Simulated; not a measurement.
# What PBE0 and CCSD(T) cost for CH4BNaO

CH4BNaO (SMILES CB[O][Na]) has 8 atoms, and is taken here as neutral and with spin multiplicity 1. A run at the CCSD(T)/def2-TZVP level (149 basis functions) took 28 s, on 2 threads of an Arm Neoverse V1. Every run below took under a minute.

Neighbour distances include: Na–O 1.99 Å, B–O 1.31 Å, B–C 1.60 Å, C–H 1.10 Å. Single points, computed with an electronic-structure code. Each one ran with 2 threads of an Arm Neoverse V1.
- PBE0 (def2-TZVPD, 185 functions; also forces): 4.5 s; energy −302.74054 hartree, HOMO–LUMO gap 3.47 eV, dipole 9.53 D
- CCSD(T) (def2-TZVP, 149 functions; 4 frozen orbitals): 28 s; energy −302.46551 hartree, correlation energy −0.73673 hartree

No ratio is drawn from the two times, since the runs differ in settings.

The CCSD(T)/def2-TZVP run was launched with `dft run input.yaml --threads 2 --pin off --max-ram 4350MiB --events-out events.jsonl --progress --plain --runs-dir runs`.

Times are wall-clock times, each measured once on a host shared with other jobs, which makes it rough. The times of the program are those of a development build of December 2026. Unless noted, its times include a search for a lower state from other starts. The results hold for the settings shown, and need not be converged.
